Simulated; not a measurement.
# What r²SCAN and HSE06 cost for Ga12Si12C12N12

The system is an interface cell of composition Ga12Si12C12N12. A run at the HSE06 level (48 atoms, 3×4×1 k mesh) took 68 s, on one NVIDIA H100 GPU and 4 threads of an AMD EPYC 7R13 (Zen 3).

Cell: 48 atoms, edges of 5.048, 3.076 and 32.824 Å, angles of 90°. Single points with forces, populations and analysis of states, computed with an electronic-structure code. Settings: a 3×4×1 k mesh; no spin polarisation. Each run used one NVIDIA H100 GPU and 4 threads of an AMD EPYC 7R13 (Zen 3).

| Method | Basis | Gap (eV) | Largest force (eV/Å) | Wall time | Notes |
| --- | --- | --- | --- | --- | --- |
| r²SCAN | PAW, 500 eV | 2.18 | 0.097 | 10 s | also fields on a grid |
| HSE06 | PAW, 420 eV | 2.89 | 0.124 | 68 s |  |

No cost ratio is given, since the runs differ in settings.

The HSE06 run was launched with `dft run in.yaml --threads 4 --pin off --max-ram 42750MiB --runs-dir r --events-out ev --progress --plain --backend cuda --devices 0, --max-vram 37GiB`.

Each time is the wall time of a single run on a shared host, where other jobs can slow it. Other jobs may have used the GPU too. The program was a development build of December 2026, and later builds may differ in speed. Gaps lie between the cell's highest filled and lowest empty level on the k mesh. The results hold for the settings shown, and need not be converged.
